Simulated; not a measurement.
Timings for Si52Bi: PBE, HSE06 and more

The system is a supercell of composition Si52Bi. A run at the HSE06 level (53 atoms, 1×1×1 shifted k mesh) finished in 4.2 min, on 8 threads of an Arm Neoverse V1. Every run below took under five minutes.

Cell: 53 atoms, edges of 11.603 Å, angles of 60°, 20.84 Å³ per atom. Single points with forces, computed with an electronic-structure code. Settings: spin-polarised; total moment held. Each run used 8 threads of an Arm Neoverse V1.

Method  Basis                         k mesh         Gap (eV)  Largest force (eV/Å)  Net moment (μB)  Wall time
PBE     PAW (an earlier set), 420 eV  2×2×2 shifted  none      0.474                 1.00             48 s
r²SCAN  PAW (an earlier set), 500 eV  1×1×1 shifted  0.29      0.120                 1.00             43 s
HSE06   PAW (an earlier set), 420 eV  1×1×1 shifted  –         0.071                 –                4.2 min

No ratio to PBE is drawn for r²SCAN or HSE06, since the runs differ in settings. At one k point in this cell, the results of HSE06 may be off.

The HSE06 run was launched with:
    dft run input.yaml --threads 8 --pin off --max-ram 18841MiB --backend cpu --events-out ev --progress --plain --runs-dir out

Times are wall-clock times, each measured once on a shared host, where other jobs can slow it. The program was a development build of December 2026, and later builds may differ in speed. With spin, its times can include a search for a lower state. Gaps lie between the cell's highest filled and lowest empty level on the k mesh. Results belong to these settings; their convergence is not shown here.
